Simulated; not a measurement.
# What PBE and CCSD(T) cost for CH3LiOSe

CH3LiOSe (SMILES [Li][O][Se]C) has 7 atoms, and is taken here as neutral and with spin multiplicity 1. A run at the CCSD(T)/def2-TZVPP level (171 basis functions) took 71 s, on 2 threads of an Arm Neoverse V2.

Neighbour distances: Se–O 1.74 Å, C–Se 1.94 Å, Li–O 1.60 Å, C–H 1.09 Å. Single points, run with an electronic-structure code. Settings: def2-TZVPP (171 functions). Hardware for each run: 2 threads of an Arm Neoverse V2.
- PBE-D4: 2.2 s; energy −2523.76426 hartree
- r²SCAN-D4: 4.3 s; energy −2524.19756 hartree
- B3LYP-D4: 3.3 s; energy −2524.33093 hartree
- PBE0-D4: 3.1 s; energy −2523.84461 hartree, HOMO–LUMO gap 3.07 eV
- ωB97M-V: 11 s; energy −2524.08837 hartree
- CCSD(T) (11 frozen orbitals): 71 s; energy −2522.60833 hartree, correlation energy −0.78157 hartree

At the same numerical settings on the same kind of machine, r²SCAN-D4 took about 2.0 times as long as PBE-D4, ωB97M-V about 4.9 times and CCSD(T) about 33 times.

The CCSD(T) run was launched with `dft run in.yaml --threads 2 --pin off --events-out ev --progress --plain --max-ram 4352MiB`.

Each time is the wall time of a single run on a host shared with other jobs, which makes it rough. The times of the program are those of a development build of December 2026. Unless noted, its times include a search for a lower state from other starts. The results hold for the settings shown, and need not be converged.
